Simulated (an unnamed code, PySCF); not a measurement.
C4H7F: results and run times by method

C4H7F (SMILES FC1CCC1) has 12 atoms, and is taken here as neutral and with spin multiplicity 1. A run at the CCSD(T)/def2-TZVPP level (253 basis functions) finished in 56 s in the unnamed code, on 4 threads of an Arm Neoverse V1.

Neighbour distances: C–F 1.39 Å, C–C 1.53 to 1.54 Å, C–H 1.09 Å. Single points, computed with the unnamed code. Each one ran with 4 threads of an Arm Neoverse V1.

Method     Basis                       Energy (hartree)  Correlation energy (hartree)  HOMO–LUMO gap (eV)  Dipole (D)  Wall time  Notes
PBE-D4     def2-TZVPP (253 functions)  −256.24760        –                             7.54                1.70        2.6 s      also forces
r²SCAN-D4  def2-TZVPP (253 functions)  −256.41345        –                             8.53                1.77        4.8 s      also forces
PBE0-D4    def2-TZVPP (253 functions)  −256.27281        –                             9.89                –           2.6 s
ωB97M-V    def2-TZVPP (253 functions)  −256.44567        –                             13.72               1.81        9.5 s      also forces
ωB97X-V    def2-TZVPP (253 functions)  −256.47898        –                             14.25               –           7.5 s
B2PLYP     def2-TZVPP (253 functions)  −256.34831        –                             –                   –           5.0 s      5 frozen orbitals
MP2        def2-QZVPP (495 functions)  −256.05783        −0.99239                      –                   –           25 s       5 frozen orbitals
CCSD(T)    def2-TZVPP (253 functions)  −256.05487        −1.00075                      –                   –           56 s       5 frozen orbitals

At the same numerical settings on the same kind of machine, r²SCAN-D4/def2-TZVPP took about 1.9 times as long as PBE-D4/def2-TZVPP, and ωB97M-V/def2-TZVPP about 3.7 times. No ratio to PBE-D4/def2-TZVPP is drawn for the other higher levels, since the runs differ in settings.

Another geometry was used too. Neighbour distances: C–F 1.38 Å, C–C 1.53 to 1.54 Å, C–H 1.09 Å. Single points with forces, run with PySCF 2.14.0. Hardware for each run: 1 thread of an Intel Xeon at 2.7 GHz.

Method  Basis                      Energy (hartree)  Correlation energy (hartree)  HOMO–LUMO gap (eV)  Dipole (D)  Notes
PBE     3-21G (59 functions)       −254.73752        –                             8.41                1.49
TPSS    6-31G* (84 functions)      −256.48009        –                             8.69                1.57
B3LYP   6-31G* (84 functions)      −256.44376        –                             10.46               1.64
MP2     def2-TZVP (197 functions)  −255.96186        −0.90725                      –                   –           5 frozen orbitals

The CCSD(T)/def2-TZVPP run was launched with:
    dft run in.yaml --threads 4 --pin off --events-out ev --progress --plain --max-ram 10444MiB

Times are wall-clock times, each measured once on a shared host, where other jobs can slow it. The unnamed code was a development build of December 2026, and later builds may differ in speed. Unless noted, its times include a search for a lower state from other starts. The results hold for the settings shown, and need not be converged.
